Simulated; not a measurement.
# Timings for NHSeS: HF and r²SCAN

NHSeS (SMILES S=N[SeH]) has 4 atoms, and is taken here as neutral and with spin multiplicity 1. A run at the r²SCAN-D4/def2-SVP level (69 basis functions) finished in 0.82 s, on 1 thread of an Intel Xeon 6975P-C (Granite Rapids). Every run below took under ten seconds.

Neighbour distances: N–Se 1.79 Å, N–S 1.56 Å, Se–H 1.47 Å. Single points, computed with an electronic-structure code. Each run used 1 thread of an Intel Xeon 6975P-C (Granite Rapids).
- r²SCAN-D4 (def2-SVP, 69 functions; no search from other starts): 0.82 s; energy −2854.50162 hartree
- HF (STO-3G, 33 functions): 0.14 s; energy −2820.94758 hartree

No cost ratio is given, since the runs differ in settings.

The r²SCAN-D4/def2-SVP run was launched with `dft run input.yaml --threads 1 --pin off --max-ram 2610MiB --events-out events.jsonl --progress --plain --runs-dir runs`.

Times are wall-clock times, each measured once on a shared host, where other jobs can slow it. The times of the program are those of a development build of December 2026. Unless noted, its times include a search for a lower state from other starts. The results hold for the settings shown, and need not be converged.
